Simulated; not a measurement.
# CH2NSb at 2 levels of theory: results, times and hardware

CH2NSb (SMILES [CH2]1[N]=[Sb]1) has 5 atoms, and is taken here as neutral and with spin multiplicity 1. A run at the r²SCAN-D4/def2-SVP level (64 basis functions) needed 0.50 s, on 2 threads of an Intel Xeon 6975P-C (Granite Rapids). Every run below took under ten seconds.

Neighbour distances: Sb–N 1.91 Å, C–Sb 2.16 Å, C–N 1.40 Å, C–H 1.09 Å. Single points, computed with an electronic-structure code. Hardware for each run: 2 threads of an Intel Xeon 6975P-C (Granite Rapids).

| Method | Basis | Energy (hartree) | HOMO–LUMO gap (eV) | Wall time | Notes |
| --- | --- | --- | --- | --- | --- |
| r²SCAN-D4 | def2-SVP (64 functions) | −334.17272 | 1.54 | 0.50 s | no search from other starts; core potential |
| HF | STO-3G (39 functions) | −6343.53986 | – | 0.16 s |  |

No cost ratio is given, since the runs differ in settings.

The r²SCAN-D4/def2-SVP run was launched with `dft run input.yaml --threads 2 --pin off --max-ram 4350MiB --events-out events.jsonl --progress --plain --runs-dir runs`.

Each time is the wall time of a single run on a shared host, where other jobs can slow it. The program was a development build of December 2026, and later builds may differ in speed. Unless noted, its times include a search for a lower state from other starts. Results belong to these settings; their convergence is not shown here.
